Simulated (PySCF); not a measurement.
# C7H8BN: results and run times by method

C7H8BN (SMILES C#C[BH2-][n+]1ccccc1) has 17 atoms, and is taken here as neutral and with spin multiplicity 1. An NMR calculation at the PBE0/pcSseg-1 level (193 basis functions) took 28 s in PySCF, on 1 thread of an Arm Neoverse V2. Every run below took under a minute.

Neighbour distances include: C–N 1.33 Å, C–C 1.20 to 1.39 Å, B–N 1.57 Å, B–C 1.55 Å. NMR calculations, computed with PySCF 2.14.0 (with in-house routines). Settings: density fitting. Each run used 1 thread of an Arm Neoverse V2.

| Method | Basis | Mean C shielding (ppm) | Mean H shielding (ppm) | HOMO–LUMO gap (eV) | Wall time | Notes |
| --- | --- | --- | --- | --- | --- | --- |
| HCTH407 | 6-31G* (142 functions) | 79.7 | 26.29 | 2.48 | 23 s |  |
| HSE06 | 6-31G (97 functions) | 79.0 | 26.37 | 4.74 | 14 s | continuum solvent, acetonitrile |
| PBE0 | pcSseg-1 (193 functions) | 56.6 | 25.30 | 4.48 | 28 s | also field gradients and a triplet excitation |

No ratio to HCTH407/6-31G* is drawn for HSE06/6-31G or PBE0/pcSseg-1, since the runs differ in settings.

Times are wall-clock times, each measured once on a host shared with other jobs, which makes it rough. Results belong to these settings; their convergence is not shown here.
